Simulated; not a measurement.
# Timings for Ge2Si7AsH15: PBE, MP2 and more

Ge2Si7AsH15 has 25 atoms, and is taken here as neutral and with spin multiplicity 1. A run at the MP2/def2-QZVPP level (1145 basis functions) needed 43 s, on one NVIDIA H100 GPU and 4 threads of an AMD EPYC 7R13 (Zen 3).

Neighbour distances include: Ge–As 2.43 Å, Ge–Ge 2.46 Å, Ge–Si 2.39 Å, Si–Si 2.35 Å. Single points, run with an electronic-structure code. Hardware for each run: one NVIDIA H100 GPU and 4 threads of an AMD EPYC 7R13 (Zen 3).

| Method | Basis | Energy (hartree) | Dipole (D) | Wall time | Notes |
| --- | --- | --- | --- | --- | --- |
| LDA | def2-TZVPP | −8407.74958 | 0.42 | 15 s | also forces |
| PBE-D4 | def2-TZVPP | −8423.55581 | 0.40 | 17 s | also forces |
| B97M-V | def2-TZVPP | −8423.83819 | 0.51 | 18 s | also forces |
| r²SCAN-D4 | def2-TZVPP | −8425.34235 | 0.40 | 22 s | also forces |
| B3LYP-D4 | def2-TZVPP | −8425.87389 | 0.33 | 10 s | also forces |
| PBE0-D4 | def2-TZVPP | −8423.93610 | 0.42 | 16 s | also forces |
| ωB97M-V | def2-TZVPP | −8424.98907 | 0.38 | 21 s | also forces |
| B2PLYP | def2-TZVPP | −8423.54745 | – | 15 s |  |
| MP2 | def2-QZVPP (1145 functions) | −8419.04849 | – | 43 s |  |
| CCSD(T) | def2-TZVPP | −8418.18891 | – | 10 min |  |

No ratio to PBE-D4/def2-TZVPP is drawn for the higher levels, because of different settings or a GPU on a shared host. A busy host probably lengthened several of these runs.

Each time is the wall time of a single run on a host shared with other jobs, which makes it rough. Other jobs may have used the GPU too. The program was a development build of December 2026, and later builds may differ in speed. Unless noted, its times include a search for a lower state from other starts. The results hold for the settings shown, and need not be converged.
